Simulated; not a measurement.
# The cost of calculations on C5H7FO2

C5H7FO2 (SMILES OC1=C(OCF)CC1) has 15 atoms, and is taken here as neutral and with spin multiplicity 1. A run at the CCSD(T)/def2-SVP level (147 basis functions) needed 25 s, on 2 threads of an Intel Xeon 6975P-C (Granite Rapids). Every run below took under a minute.

Neighbour distances include: C–F 1.35 Å, C–O 1.35 to 1.40 Å, C–C 1.35 to 1.57 Å, O–H 0.97 Å. Single points, run with an electronic-structure code. Each run used 2 threads of an Intel Xeon 6975P-C (Granite Rapids).
- MP2 (def2-TZVPP, 346 functions; 8 frozen orbitals): 11 s; energy −444.21905 hartree, correlation energy −1.53360 hartree
- CCSD(T) (def2-SVP, 147 functions; 8 frozen orbitals): 25 s; energy −443.47121 hartree, correlation energy −1.31024 hartree

No cost ratio is given, since the runs differ in settings.

Another geometry was used too. Neighbour distances include: C–F 1.35 Å, C–O 1.36 to 1.39 Å, C–C 1.33 to 1.55 Å, O–H 0.96 Å. Single point, computed with an electronic-structure code. Settings: def2-SVP (147 functions); no search from other starts. r²SCAN-D4 took 1.9 s on 2 threads of an Intel Xeon 6975P-C (Granite Rapids). Result: energy −444.39576 hartree, HOMO–LUMO gap 5.69 eV.

The CCSD(T)/def2-SVP run was launched with `dft run input.yaml --threads 2 --pin off --max-ram 5220MiB --events-out events.jsonl --progress --plain --runs-dir runs`.

Each time is the wall time of a single run on a shared host, where other jobs can slow it. The times of the program are those of a development build of December 2026. Unless noted, its times include a search for a lower state from other starts. The results hold for the settings shown, and need not be converged.
